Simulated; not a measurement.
# The cost of calculations on CsLiF2

The system is a crystal of composition CsLiF2. A run at the r²SCAN level (16 atoms, 4×4×4 k mesh) took 39 s, on 1 thread of an AMD EPYC 9R14 (Zen 4), building on an earlier run.

Starting cell: 16 atoms, space group C2/c, edges of 6.537, 6.537 and 8.095 Å, angles of 91.8°, 91.8° and 125.5°, 17.56 Å³ per atom. Relaxation of cell and atoms, run with an electronic-structure code. Settings: plane waves to 420 eV with PAW; a 4×4×4 k mesh; no spin polarisation. PBE took 8.3 min on 1 thread of an Arm Neoverse N1. Result: relaxed volume 18.70 Å³/atom, gap 6.32 eV.

Another cell: 16 atoms, space group C2/c, edges of 6.499, 6.499 and 8.116 Å, angles of 89.6°, 89.6° and 125.4°, 17.46 Å³ per atom. Single point with forces, stress, DOS, populations and fields on a grid, run with an electronic-structure code. Settings: plane waves to 500 eV with PAW; a 4×4×4 k mesh; no spin polarisation; started from an earlier run. r²SCAN took 39 s on 1 thread of an AMD EPYC 9R14 (Zen 4). Result: gap 7.38 eV, pressure 0.6 GPa, largest force 0.623 eV/Å.

The forces show that the atoms are well away from equilibrium.

The r²SCAN run was launched with `dft run input.yaml --threads 1 --pin off --max-ram 2560MiB --backend cpu --events-out ev --progress --plain --runs-dir out`.

Times are wall-clock times, each measured once on a host shared with other jobs, which makes it rough. The program was a development build of December 2026, and later builds may differ in speed. Gaps are read on the k mesh, which can miss the band edges. Results belong to these settings; their convergence is not shown here.
